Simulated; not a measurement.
# What HF and r²SCAN cost for CH2ClFGa

CH2ClFGa has 6 atoms, and is taken here as neutral and with spin multiplicity 2. A run at the r²SCAN-D4/def2-SVP level (88 basis functions) took 2.9 s, on 2 threads of an Intel Xeon Platinum 8259CL (Cascade Lake).

Neighbour distances: Ga–F 1.79 Å, Ga–C 2.11 Å, C–Cl 1.63 Å. No bond of normal length joins CClFGa, H and H, which come within 0.81 Å. Single points, run with an electronic-structure code. Settings: unrestricted. Each one ran with 2 threads of an Intel Xeon Platinum 8259CL (Cascade Lake).

| Method | Basis | Energy (hartree) | Wall time | Notes |
| --- | --- | --- | --- | --- |
| r²SCAN-D4 | def2-SVP (88 functions) | −2523.47096 | 2.9 s | no search from other starts |
| HF | STO-3G (39 functions) | −2491.95034 | 8.1 s |  |

No ratio is drawn from the two times, since the runs differ in settings. ⟨S²⟩ of the unrestricted determinant reaches 2.47, against 0.75 for a pure spin state.

The r²SCAN-D4/def2-SVP run was launched with `dft run input.yaml --threads 2 --pin off --max-ram 4350MiB --events-out events.jsonl --progress --plain --runs-dir runs`.

Each time is the wall time of a single run on a shared host, where other jobs can slow it. The times of the program are those of a development build of December 2026. Unless noted, its times include a search for a lower state from other starts. The results hold for the settings shown, and need not be converged.
